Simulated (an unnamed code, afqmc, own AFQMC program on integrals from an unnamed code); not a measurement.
# CH4O at 15 levels of theory: results, times and hardware

CH4O has 6 atoms, and is taken here as neutral and with spin multiplicity 3, which need not be its ground state. A run at the AFQMC/CISD/cc-pVTZ level (116 basis functions) finished in afqmc, on one NVIDIA H100 GPU and 2 threads of an AMD EPYC 7R13 (Zen 3), building on an earlier run.

Neighbour distances: O–H 1.06 Å, C–H 1.09 to 1.27 Å. The geometry need not be a minimum. Single points, run with the unnamed code.

| Method | Basis | Energy (hartree) | Correlation energy (hartree) | Wall time | Hardware | Notes |
| --- | --- | --- | --- | --- | --- | --- |
| PBE | cc-pVDZ (48 functions) | −115.41146 | – | 8.5 s | 1 thread, Arm Neoverse V1 | unrestricted |
| r²SCAN | cc-pVDZ (48 functions) | −115.49713 | – | 20 s | 1 thread, Arm Neoverse V1 | unrestricted |
| HF | cc-pVDZ (48 functions) | −114.92118 | – | 0.69 s | 1 thread, Arm Neoverse V1 | unrestricted |
| B3LYP | cc-pVDZ (48 functions) | −115.56015 | – | 13 s | 1 thread, Arm Neoverse V1 | unrestricted |
| PBE0 | cc-pVDZ (48 functions) | −115.42590 | – | 9.0 s | 1 thread, Arm Neoverse V1 | unrestricted |
| ωB97M-V | cc-pVDZ (48 functions) | −115.49018 | – | 48 s | 1 thread, Arm Neoverse V1 | unrestricted |
| B2PLYP | cc-pVDZ (48 functions) | −115.43816 | – | 14 s | 1 thread, Arm Neoverse V1 | 2 frozen orbitals; unrestricted |
| RPA@PBE | cc-pVDZ (48 functions) | −115.42085 | −0.51808 | 12 s | 1 thread, Arm Neoverse V1 | 2 frozen orbitals; unrestricted |
| MRCISD+Q(4,4) | cc-pVDZ (48 functions) | −115.25214 | – | 1.7 s | 1 thread, Arm Neoverse V1 | frozen core; restricted open-shell |
| CCSD | cc-pVDZ (48 functions) | −115.25258 | −0.33139 | 3.2 s | 1 thread, Arm Neoverse V1 | no frozen orbitals; unrestricted |
| CCSD(T) | cc-pVDZ (48 functions) | −115.25455 | −0.33336 | 2.9 s | 1 thread, Arm Neoverse V1 | 2 frozen orbitals; unrestricted |
| CCSD(T) | def2-QZVPP (234 functions) | −115.41233 | −0.44433 | 15 s | 1 × NVIDIA H100 + 1 thread, AMD EPYC 7R13 (Zen 3) | 2 frozen orbitals; unrestricted |
| CCSDT(Q) | cc-pVDZ (48 functions) | −115.25574 | −0.33455 | 65 s | 1 thread, Arm Neoverse V1 | 2 frozen orbitals; unrestricted |
| full CI | STO-3G (14 functions) | −113.52446 | – | 2.4 s | 1 thread, Arm Neoverse V1 | 2 frozen orbitals; restricted open-shell |

No ratio to PBE/cc-pVDZ is drawn for the higher levels, because of different hardware or settings or searches for a lower state. CCSDT(Q)/cc-pVDZ lies 1.19 millihartree below CCSD(T)/cc-pVDZ.

The geometry is the same as above. Single point, run with afqmc (an in-house AFQMC program). Settings: cc-pVTZ (116 functions); unrestricted; 14 correlated electrons; integrals made beforehand. AFQMC/CISD (phaseless, with the CISD trial state; statistical error 0.22 millihartree) on one NVIDIA H100 GPU and 2 threads of an AMD EPYC 7R13 (Zen 3): energy −115.37745 hartree.

Another geometry was used too. Neighbour distances: O–H 1.10 Å, C–H 1.09 to 1.23 Å. The geometry need not be a minimum. Single points, computed with the unnamed code. Settings: cc-pVDZ (48 functions); unrestricted. Each one ran with 1 thread of an Arm Neoverse V1.

| Method | Energy (hartree) | Correlation energy (hartree) | Wall time | Notes |
| --- | --- | --- | --- | --- |
| PBE | −115.41310 | – | 9.0 s |  |
| MP2 | −115.21195 | −0.28958 | 1.9 s | 2 frozen orbitals; no search from other starts; also forces |

The AFQMC/CISD/cc-pVTZ run was launched with `afqmc ham --method phaseless --trial cisd --walkers 600 --populations 10 --least-time 60 --time-step 0.005 --steps-per-block 50 --equilibration-blocks 28 --max-blocks 4000 --target-error 0.00022 --factor-cut 1e-05 --start spin_pure --seed 7076 --release-times 0.24,0.51,0.99,1.62,2.4 --release-step 0.03 --release-every 3 --taylor-order 6`.

Each time is the wall time of a single run on a host shared with other jobs, which makes it rough. Other jobs may have used the GPU too. The times of the unnamed code are those of a development build of December 2026. Unless noted, its times include a search for a lower state from other starts. The results hold for the settings shown, and need not be converged.
